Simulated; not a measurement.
# SiP2H: results and run times by method

SiP2H has 4 atoms, and is taken here as neutral and with spin multiplicity 6, which need not be its ground state. A run at the full CI/STO-3G level (28 basis functions) finished in 2.7 s, on 1 thread of an Arm Neoverse V1.

Neighbour distances: P–P 2.06 Å, Si–P 2.19 Å, P–H 1.43 Å. Single points, run with an electronic-structure code. Hardware for each run: 1 thread of an Arm Neoverse V1.

| Method | Basis | Energy (hartree) | Correlation energy (hartree) | Dipole (D) | Wall time | Notes |
| --- | --- | --- | --- | --- | --- | --- |
| LDA | cc-pVDZ (59 functions) | −968.86668 | – | – | 5.5 s | unrestricted |
| PBE | cc-pVDZ (59 functions) | −972.10604 | – | – | 8.5 s | unrestricted |
| r²SCAN | cc-pVDZ (59 functions) | −972.49504 | – | 2.09 | 19 s | unrestricted; also forces |
| HF | cc-pVDZ (59 functions) | −970.82943 | – | – | 2.3 s | unrestricted |
| B3LYP | cc-pVDZ (59 functions) | −972.61355 | – | – | 8.0 s | unrestricted |
| CAM-B3LYP | cc-pVDZ (59 functions) | −972.57067 | – | – | 9.5 s | unrestricted |
| PBE0 | cc-pVDZ (59 functions) | −972.19381 | – | 2.13 | 5.5 s | unrestricted; also forces |
| B2PLYP | cc-pVDZ (59 functions) | −972.17151 | – | – | 9.5 s | 15 frozen orbitals; unrestricted |
| MP2 | cc-pVDZ (59 functions) | −971.05306 | −0.24498 | – | 0.69 s | 15 frozen orbitals; unrestricted; no search from other starts |
| RPA@PBE | cc-pVDZ (59 functions) | −971.25909 | −0.46229 | – | 16 s | 15 frozen orbitals; unrestricted |
| CCSD(T) | cc-pVDZ (59 functions) | −971.11956 | −0.29013 | – | 11 s | 15 frozen orbitals; unrestricted |
| CCSDT(Q) | cc-pVDZ (59 functions) | −971.12230 | −0.29286 | – | 84 s | 15 frozen orbitals; unrestricted |
| full CI | STO-3G (28 functions) | −959.87230 | – | – | 2.7 s | 15 frozen orbitals; restricted open-shell; also forces |

No ratio to PBE/cc-pVDZ is drawn for the higher levels, because of different settings or searches for a lower state. CCSDT(Q)/cc-pVDZ lies 2.74 millihartree below CCSD(T)/cc-pVDZ. The T1 diagnostic reaches 0.046, so coupled cluster is less dependable here than usual.

The full CI/STO-3G run was launched with `dft run in.yaml --threads 1 --pin off --events-out ev --progress --plain --max-ram 2393MiB`.

Each time is the wall time of a single run on a shared host, where other jobs can slow it. The program was a development build of December 2026, and later builds may differ in speed. Unless noted, its times include a search for a lower state from other starts. Results belong to these settings; their convergence is not shown here.
